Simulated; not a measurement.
How long does CCSD(T) take for CH3BBrMg?

CH3BBrMg has 7 atoms, and is taken here as neutral and with spin multiplicity 2. A run at the CCSD(T)/def2-SVP level (93 basis functions) took 30 s, on 2 threads of an Arm Neoverse V1. Every run below took under a minute.

Neighbour distances include: Mg–Br 2.36 Å, Mg–C 2.24 Å, Mg–B 2.32 Å, B–C 1.46 Å. Single points, run with an electronic-structure code. Settings: unrestricted. Each run used 2 threads of an Arm Neoverse V1.

Method   Basis                       Energy (hartree)  Correlation energy (hartree)  Dipole (D)  Wall time  Notes
PBE0     def2-TZVPD (193 functions)  −2838.53848       –                             2.10        12 s       also forces
MP2      def2-TZVPP (184 functions)  −2837.09771       −0.72605                      –           8.4 s      12 frozen orbitals
CCSD(T)  def2-SVP (93 functions)     −2836.43380       −0.52262                      –           30 s       12 frozen orbitals

No ratio to PBE0/def2-TZVPD is drawn for MP2/def2-TZVPP or CCSD(T)/def2-SVP, since the runs differ in settings.

The CCSD(T)/def2-SVP run was launched with:
    dft run input.yaml --threads 2 --pin off --max-ram 4350MiB --events-out events.jsonl --progress --plain --runs-dir runs

Each time is the wall time of a single run on a host shared with other jobs, which makes it rough. The program was a development build of December 2026, and later builds may differ in speed. Unless noted, its times include a search for a lower state from other starts. Results belong to these settings; their convergence is not shown here.
